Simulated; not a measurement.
What HF and r²SCAN cost for CH4AlBSn

CH4AlBSn has 8 atoms, and is taken here as neutral and with spin multiplicity 1. A run at the r²SCAN-D4/def2-SVP level (92 basis functions) took 7.0 s, on 1 thread of an AMD EPYC (Zen 3). Every run below took under ten seconds.

Neighbour distances include: Al–Sn 2.83 Å, Sn–C 1.99 Å, B–C 1.37 Å, Al–H 1.58 Å. Single points, computed with an electronic-structure code. Each one ran with 1 thread of an AMD EPYC (Zen 3).

Method     Basis                    Energy (hartree)  Wall time  Notes
r²SCAN-D4  def2-SVP (92 functions)  −521.84938        7.0 s      no search from other starts; core potential
HF         STO-3G (50 functions)    −6266.22758       2.4 s

No cost ratio is given, since the runs differ in settings.

The r²SCAN-D4/def2-SVP run was launched with:
    dft run input.yaml --threads 1 --pin off --max-ram 2610MiB --events-out events.jsonl --progress --plain --runs-dir runs

Each time is the wall time of a single run on a shared host, where other jobs can slow it. The program was a development build of December 2026, and later builds may differ in speed. Unless noted, its times include a search for a lower state from other starts. The results hold for the settings shown, and need not be converged.
